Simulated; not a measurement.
# What PBE and r²SCAN cost for PdTe

The system is a crystal of composition PdTe. A run at the r²SCAN level (2 atoms, 12×12×12 k mesh) finished in 16 s, on 1 thread of an Arm Neoverse V2. Every run below took under a minute.

Starting cell: 2 atoms, space group R-3m, edges of 4.098 Å, angles of 55.7°, 21.89 Å³ per atom. Relaxation of cell and atoms, computed with an electronic-structure code. Settings: plane waves to 420 eV with PAW; a 12×12×12 k mesh; no spin polarisation. PBE took 44 s on 1 thread of an Arm Neoverse V2. Result: relaxed volume 21.94 Å³/atom, no gap.

Another cell: 2 atoms, space group Fm-3m, edges of 3.958 Å, angles of 60.1°, 21.94 Å³ per atom. Single point with forces and stress, run with an electronic-structure code. Settings: plane waves to 500 eV with PAW; a 12×12×12 k mesh; no spin polarisation. r²SCAN took 16 s on 1 thread of an Arm Neoverse V2. Result: no gap, pressure −1.6 GPa.

The r²SCAN run was launched with `dft run input.yaml --threads 1 --pin off --max-ram 2560MiB --backend cpu --events-out ev --progress --plain --runs-dir out`.

Times are wall-clock times, each measured once on a shared host, where other jobs can slow it. The times of the program are those of a development build of December 2026. Results belong to these settings; their convergence is not shown here.
